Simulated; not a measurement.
# How long does CCSD(T) take for C5H11ClSi?

C5H11ClSi (SMILES ClCC1CC[SiH2]C1) has 18 atoms, and is taken here as neutral and with spin multiplicity 1. A run at the CCSD(T)/def2-SVP level (161 basis functions) finished in 49 s, on 4 threads of an Arm Neoverse V1.

Neighbour distances include: C–Cl 1.81 Å, Si–C 1.91 Å, C–C 1.53 to 1.55 Å, Si–H 1.51 Å. Single points, computed with an electronic-structure code. Hardware for each run: 4 threads of an Arm Neoverse V1.
- MP2 (def2-TZVPP, 393 functions; 15 frozen orbitals): 17 s; energy −945.45173 hartree, correlation energy −1.17723 hartree
- CCSD(T) (def2-SVP, 161 functions; 15 frozen orbitals): 49 s; energy −944.86544 hartree, correlation energy −1.06093 hartree

No cost ratio is given, since the runs differ in settings.

Another geometry was used too. Neighbour distances include: C–Cl 1.78 Å, Si–C 1.91 Å, C–C 1.52 to 1.53 Å, Si–H 1.46 to 1.47 Å. Single point, run with an electronic-structure code. Settings: def2-SVP (161 functions); no search from other starts. r²SCAN-D4 took 2.8 s on 4 threads of an Arm Neoverse V1. Result: energy −946.30039 hartree.

The CCSD(T)/def2-SVP run was launched with `dft run input.yaml --threads 4 --pin off --max-ram 7830MiB --events-out events.jsonl --progress --plain --runs-dir runs`.

Each time is the wall time of a single run on a shared host, where other jobs can slow it. The program was a development build of December 2026, and later builds may differ in speed. Unless noted, its times include a search for a lower state from other starts. Results belong to these settings; their convergence is not shown here.
